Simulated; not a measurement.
# CH6NSb at 2 levels of theory: results, times and hardware

CH6NSb has 9 atoms, and is taken here with a charge of +1 and with spin multiplicity 2. A run at the r²SCAN0-D3(BJ)/def2-TZVP level (148 basis functions) needed 22 s, on 2 threads of an Arm Neoverse V1. Every run below took under a minute.

Neighbour distances include: Sb–N 2.04 Å, C–Sb 2.15 Å, Sb–H 1.73 Å, N–H 1.01 Å. Single points, computed with an electronic-structure code. Settings: def2-TZVP (148 functions); core potential. Each run used 2 threads of an Arm Neoverse V1.

| Method | Energy (hartree) | Wall time | Notes |
| --- | --- | --- | --- |
| BLYP-D4 | −336.35101 | 15 s | unrestricted; density fitting; also forces |
| r²SCAN0-D3(BJ) | −336.41538 | 22 s | restricted open-shell |

No cost ratio is given, since the runs differ in settings.

The r²SCAN0-D3(BJ) run was launched with `dft run in.yaml --threads 2 --pin off --events-out ev --progress --plain --max-ram 4352MiB`.

Times are wall-clock times, each measured once on a host shared with other jobs, which makes it rough. The times of the program are those of a development build of December 2026. Unless noted, its times include a search for a lower state from other starts. Results belong to these settings; their convergence is not shown here.
